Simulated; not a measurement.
# C7H21CuN3PS at 3 levels of theory: results, times and hardware

C7H21CuN3PS has 34 atoms, and is taken here as neutral and with spin multiplicity 3, which need not be its ground state. A run at the PBE0-D4/def2-SVP level (312 basis functions) finished in 45 s, on 6 threads of an Intel Xeon at 2.7 GHz. Every run below took under a minute.

Neighbour distances include: Cu–S 2.14 Å, Cu–P 2.17 Å, P–N 1.70 to 1.73 Å, C–S 1.84 Å. Single points, computed with an electronic-structure code. Settings: def2-SVP (312 functions); unrestricted; no search from other starts. Each run used 6 threads of an Intel Xeon at 2.7 GHz.

| Method | Energy (hartree) | Wall time | Notes |
| --- | --- | --- | --- |
| PBE-D4 | −2821.70847 | 18 s | started from an earlier run |
| r²SCAN-D4 | −2822.51824 | 30 s | started from an earlier run |
| PBE0-D4 | −2821.82327 | 45 s |  |

No ratio to PBE-D4 is drawn for r²SCAN-D4 or PBE0-D4, because of different settings or a start from an earlier run.

The PBE0-D4 run was launched with `dft run in.yaml --threads 6 --pin off --events-out ev --progress --plain --max-ram 7833MiB`.

Times are wall-clock times, each measured once on a host shared with other jobs, which makes it rough. The program was a development build of December 2026, and later builds may differ in speed. Results belong to these settings; their convergence is not shown here.
